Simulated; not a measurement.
# What HF and r²SCAN cost for C4H10GeS

C4H10GeS (SMILES C=CCC[S][GeH3]) has 16 atoms, and is taken here as neutral and with spin multiplicity 1. A run at the r²SCAN-D4/def2-SVP level (156 basis functions) took 2.5 s, on 4 threads of an Arm Neoverse V1.

Neighbour distances include: Ge–S 2.20 Å, C–S 1.83 Å, C–C 1.32 to 1.52 Å, Ge–H 1.49 to 1.51 Å. Single points, run with an electronic-structure code. Each run used 4 threads of an Arm Neoverse V1.
- r²SCAN-D4 (def2-SVP, 156 functions; no search from other starts): 2.5 s; energy −2632.98907 hartree
- HF (STO-3G, 57 functions): 0.26 s; energy −2600.37643 hartree

No cost ratio is given, since the runs differ in settings.

The r²SCAN-D4/def2-SVP run was launched with `dft run input.yaml --threads 4 --pin off --max-ram 7830MiB --events-out events.jsonl --progress --plain --runs-dir runs`.

Each time is the wall time of a single run on a host shared with other jobs, which makes it rough. The times of the program are those of a development build of December 2026. Unless noted, its times include a search for a lower state from other starts. The results hold for the settings shown, and need not be converged.
